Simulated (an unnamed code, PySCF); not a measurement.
# NH3O: results and run times by method

NH3O (SMILES [NH3+][O-]) has 5 atoms, and is taken here as neutral and with spin multiplicity 1. A run at the CCSD(T)/def2-TZVPP level (104 basis functions) took 2.3 s in the unnamed code, on 1 thread of an Arm Neoverse V2.

Neighbour distances: N–O 1.35 Å, N–H 1.04 Å. Single points, computed with the unnamed code. Hardware for each run: 1 thread of an Arm Neoverse V2.
- r²SCAN-D4 (def2-SVP, 43 functions; no search from other starts): 0.71 s; energy −131.49114 hartree
- HF (STO-3G, 13 functions): 0.06 s; energy −129.14557 hartree

No ratio is drawn from the two times, since the runs differ in settings.

Another geometry was used too. Neighbour distances: N–O 1.34 Å, N–H 1.03 Å. NMR calculation with field gradients, computed with PySCF 2.14.0 (with in-house routines). Settings: pcSseg-2 (114 functions); density fitting; PBE0. Result: mean H shielding 23.97 ppm, HOMO–LUMO gap 5.76 eV.

Another geometry was used too. Neighbour distances: N–O 1.34 Å, N–H 1.05 Å. Single point, run with the unnamed code. Settings: def2-TZVPP (104 functions). CCSD(T) (2 frozen orbitals) took 2.3 s on 1 thread of an Arm Neoverse V2. Result: energy −131.49918 hartree, correlation energy −0.49421 hartree.

The CCSD(T)/def2-TZVPP run was launched with `dft run input.yaml --threads 1 --pin off --max-ram 2610MiB --events-out events.jsonl --progress --plain --runs-dir runs`.

Times are wall-clock times, each measured once on a host shared with other jobs, which makes it rough. The times of the unnamed code are those of a development build of December 2026. Unless noted, its times include a search for a lower state from other starts. The results hold for the settings shown, and need not be converged.
